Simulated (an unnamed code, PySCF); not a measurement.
The cost of calculations on GeF3

GeF3 has 4 atoms, and is taken here with a charge of +1 and with spin multiplicity 1. A run at the CCSDT(Q)/cc-pVDZ level (69 basis functions) finished in 14 s in the unnamed code, on one NVIDIA H100 GPU and 2 threads of an AMD EPYC 7R13 (Zen 3).

Neighbour distances: Ge–F 1.72 Å. Single points, run with the unnamed code. Settings: cc-pVDZ (69 functions).

Method    Energy (hartree)  Correlation energy (hartree)  HOMO–LUMO gap (eV)  Wall time  Hardware                                            Notes
LDA       −2371.10260       –                             –                   0.54 s     1 thread, AMD EPYC 7R13 (Zen 3)
PBE       −2375.57938       –                             2.41                0.78 s     1 thread, AMD EPYC 7R13 (Zen 3)
r²SCAN    −2376.02952       –                             –                   2.2 s      1 thread, AMD EPYC 7R13 (Zen 3)                     also forces
HF        −2373.30516       –                             –                   1.2 s      1 thread, AMD EPYC 7R13 (Zen 3)                     unrestricted
B3LYP     −2376.19702       –                             –                   1.4 s      1 thread, AMD EPYC 7R13 (Zen 3)
PBE0      −2375.61026       –                             5.28                1.9 s      1 thread, AMD EPYC 7R13 (Zen 3)                     also forces
ωB97M-V   −2375.97646       –                             9.95                6.0 s      1 thread, AMD EPYC 7R13 (Zen 3)                     also forces
B2PLYP    −2375.54107       –                             –                   2.3 s      1 thread, AMD EPYC 7R13 (Zen 3)                     17 frozen orbitals
RPA@PBE   −2374.21773       −0.98762                      –                   2.1 s      1 thread, AMD EPYC 7R13 (Zen 3)                     17 frozen orbitals
CCSD(T)   −2373.98808       −0.68293                      –                   6.0 s      1 thread, AMD EPYC 7R13 (Zen 3)                     17 frozen orbitals; also forces
BCCD(T)   −2373.98870       −0.68354                      –                   2.0 s      1 thread, AMD EPYC 7R13 (Zen 3)                     17 frozen orbitals
CCSDT(Q)  −2373.99177       −0.68659                      –                   14 s       1 × NVIDIA H100 + 2 threads, AMD EPYC 7R13 (Zen 3)  17 frozen orbitals

With matching settings and hardware, B2PLYP took about 1.6 times as long as B3LYP, RPA@PBE about 1.5 times and BCCD(T) about 1.4 times. No ratio to B3LYP is drawn for CCSD(T) or CCSDT(Q), since the runs differ in hardware or settings.

Another geometry was used too. Neighbour distances: Ge–F 1.65 Å. Single points, run with PySCF 2.14.0. Settings: def2-TZVPP (141 functions); density fitting.

Method     Energy (hartree)  Correlation energy (hartree)  HOMO–LUMO gap (eV)  Hardware                                    Notes
PBE-D4     −2375.79158       –                             5.92                1 thread, Intel Xeon at 2.6 GHz (Ice Lake)
r²SCAN-D4  −2376.25093       –                             6.75                1 thread, Intel Xeon at 2.6 GHz (Ice Lake)
PBE0-D4    −2375.83258       –                             9.21                1 thread, Intel Xeon at 2.6 GHz (Ice Lake)
PBE-QIDH   −2375.41964       –                             –                   1 thread, Intel Xeon at 2.6 GHz (Ice Lake)  17 frozen orbitals
MP2        −2374.52463       −0.97038                      –                   4 threads, Arm Neoverse V2                  12 frozen orbitals
CCSD(T)    −2374.54570       −0.99146                      –                   4 threads, Arm Neoverse V2                  12 frozen orbitals

MP2 gives 98 % of the correlation energy of CCSD(T).

The CCSDT(Q)/cc-pVDZ run was launched with:
    dft run in.yaml --threads 2 --pin off --events-out ev --progress --plain --max-ram 24576MiB --backend cuda --devices 0, --max-vram 18GiB

Times are wall-clock times, each measured once on a host shared with other jobs, which makes it rough. Other jobs may have used the GPU too. The unnamed code was a development build of December 2026, and later builds may differ in speed. Unless noted, its times include a search for a lower state from other starts. The results hold for the settings shown, and need not be converged.
